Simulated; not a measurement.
# Na3 at 11 levels of theory: results, times and hardware

Na3 has 3 atoms, and is taken here with a charge of +1 and with spin multiplicity 5, which need not be its ground state. A run at the CCSD(T)/def2-TZVPP level (96 basis functions) finished in 6.5 s, on 4 threads of an Intel Xeon Platinum 8581C (Emerald Rapids), building on an earlier run. Every run below took under a minute.

No bond of normal length joins Na, Na and Na, which come within 4.44 Å. Single points, run with an electronic-structure code. Settings: unrestricted. Each one ran with 4 threads of an Intel Xeon Platinum 8581C (Emerald Rapids).

| Method | Basis | Energy (hartree) | Correlation energy (hartree) | Wall time | Notes |
| --- | --- | --- | --- | --- | --- |
| PBE | def2-TZVP (96 functions) | −485.28074 | – | 8.5 s | no search from other starts; started from an earlier run |
| revPBE | def2-TZVP (96 functions) | −485.51027 | – | 37 s | no search from other starts; started from an earlier run |
| r²SCAN | def2-TZVP (96 functions) | −485.50535 | – | 16 s | no search from other starts; started from an earlier run |
| HF | STO-3G (27 functions) | −477.86035 | – | 0.20 s | no search from other starts |
| CAM-B3LYP | def2-TZVP (96 functions) | −485.49676 | – | 3.9 s | no search from other starts; started from an earlier run |
| LC-ωPBE | def2-TZVP (96 functions) | −485.31617 | – | 3.5 s | no search from other starts; started from an earlier run |
| PBE0 | def2-TZVP (96 functions) | −485.25174 | – | 41 s | started from an earlier run |
| B2PLYP | def2-TZVP (96 functions) | −485.29498 | – | 9.5 s | 3 frozen orbitals; no search from other starts; started from an earlier run |
| MP2 | def2-TZVP (96 functions) | −484.69262 | −0.44523 | 1.1 s | 3 frozen orbitals; no search from other starts; started from an earlier run |
| RPA@PBE | def2-TZVP (96 functions) | −485.22037 | −1.13467 | 14 s | 3 frozen orbitals; no search from other starts; started from an earlier run |
| CCSD(T) | def2-TZVPP (96 functions) | −484.72391 | −0.47652 | 6.5 s | 3 frozen orbitals; no search from other starts; started from an earlier run |

No ratio to PBE/def2-TZVP is drawn for the higher levels, because of different settings or a start from an earlier run.

The CCSD(T)/def2-TZVPP run was launched with `dft run in.yaml --threads 4 --pin off --events-out ev --progress --plain --max-ram 3916MiB`.

Times are wall-clock times, each measured once on a shared host, where other jobs can slow it. The times of the program are those of a development build of December 2026. Unless noted, its times include a search for a lower state from other starts. Results belong to these settings; their convergence is not shown here.
